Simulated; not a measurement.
# How long does CCSD(T) take for C2H5Cl2GaO?

C2H5Cl2GaO (SMILES CC[O][Ga]([Cl])[Cl]) has 11 atoms, and is taken here as neutral and with spin multiplicity 1. A run at the CCSD(T)/def2-SVP level (135 basis functions) took 13 s, on 4 threads of an Intel Xeon Platinum 8488C (Sapphire Rapids). Every run below took under a minute.

Neighbour distances include: Ga–Cl 2.11 to 2.13 Å, Ga–O 1.76 Å, C–O 1.42 Å, C–C 1.51 Å. Single points, run with an electronic-structure code. Each one ran with 4 threads of an Intel Xeon Platinum 8488C (Sapphire Rapids).

| Method | Basis | Energy (hartree) | Correlation energy (hartree) | HOMO–LUMO gap (eV) | Dipole (D) | Wall time | Notes |
| --- | --- | --- | --- | --- | --- | --- | --- |
| BLYP-D4 | def2-TZVPP (295 functions) | −2999.95379 | – | 4.54 | – | 2.8 s |  |
| revPBE-D4 | def2-TZVPP (295 functions) | −2999.59170 | – | 4.67 | – | 3.2 s |  |
| B97M-V | def2-TZVPP (295 functions) | −2999.30146 | – | 5.22 | – | 9.5 s |  |
| r²SCAN-D4 | def2-TZVPP (295 functions) | −2999.77729 | – | 5.20 | 1.83 | 6.5 s | also forces |
| HSE06-D4 | def2-TZVPP (295 functions) | −2999.18039 | – | 6.29 | – | 5.5 s |  |
| PBE0-D4 | def2-TZVPP (295 functions) | −2999.20470 | – | 7.06 | – | 5.5 s |  |
| r²SCAN0-D4 | def2-TZVPP (295 functions) | −2999.72717 | – | 7.46 | – | 6.5 s |  |
| PBE-QIDH | def2-TZVPP (295 functions) | −2998.67697 | – | – | – | 7.5 s | 22 frozen orbitals |
| MP2 | def2-TZVPP (295 functions) | −2997.17099 | −1.17655 | – | – | 6.0 s | 22 frozen orbitals |
| RPA@PBE | def2-TZVPP (295 functions) | −2997.78601 | −1.88151 | – | – | 6.5 s | 22 frozen orbitals |
| CCSD(T) | def2-SVP (135 functions) | −2996.25996 | −1.00842 | – | – | 13 s | 22 frozen orbitals |

On like hardware and at like settings, PBE-QIDH/def2-TZVPP took about 2.7 times as long as BLYP-D4/def2-TZVPP, MP2/def2-TZVPP about 2.1 times and RPA@PBE/def2-TZVPP about 2.3 times. No ratio to BLYP-D4/def2-TZVPP is drawn for r²SCAN-D4/def2-TZVPP or CCSD(T)/def2-SVP, since the runs differ in settings.

The CCSD(T)/def2-SVP run was launched with `dft run in.yaml --threads 4 --pin off --events-out ev --progress --plain --max-ram 11315MiB`.

Each time is the wall time of a single run on a shared host, where other jobs can slow it. The times of the program are those of a development build of December 2026. Unless noted, its times include a search for a lower state from other starts. Results belong to these settings; their convergence is not shown here.
